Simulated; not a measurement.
# The cost of calculations on C4H8BCl

C4H8BCl has 14 atoms, and is taken here as neutral and with spin multiplicity 1. A run at the r²SCAN-D4/def2-SVP level (128 basis functions) needed 4.2 s, on 2 threads of an Intel Xeon Platinum 8259CL (Cascade Lake). Every run below took under ten seconds.

Neighbour distances include: C–Cl 1.80 Å, B–Cl 2.09 Å, C–C 1.53 to 1.54 Å, B–C 1.62 Å. Single points, run with an electronic-structure code. Each run used 2 threads of an Intel Xeon Platinum 8259CL (Cascade Lake).

| Method | Basis | Energy (hartree) | HOMO–LUMO gap (eV) | Wall time | Notes |
| --- | --- | --- | --- | --- | --- |
| r²SCAN-D4 | def2-SVP (128 functions) | −641.80116 | 5.88 | 4.2 s | no search from other starts |
| HF | STO-3G (42 functions) | −633.20520 | – | 0.56 s |  |

No ratio is drawn from the two times, since the runs differ in settings.

The r²SCAN-D4/def2-SVP run was launched with `dft run input.yaml --threads 2 --pin off --max-ram 5220MiB --events-out events.jsonl --progress --plain --runs-dir runs`.

Times are wall-clock times, each measured once on a host shared with other jobs, which makes it rough. The times of the program are those of a development build of December 2026. Unless noted, its times include a search for a lower state from other starts. The results hold for the settings shown, and need not be converged.
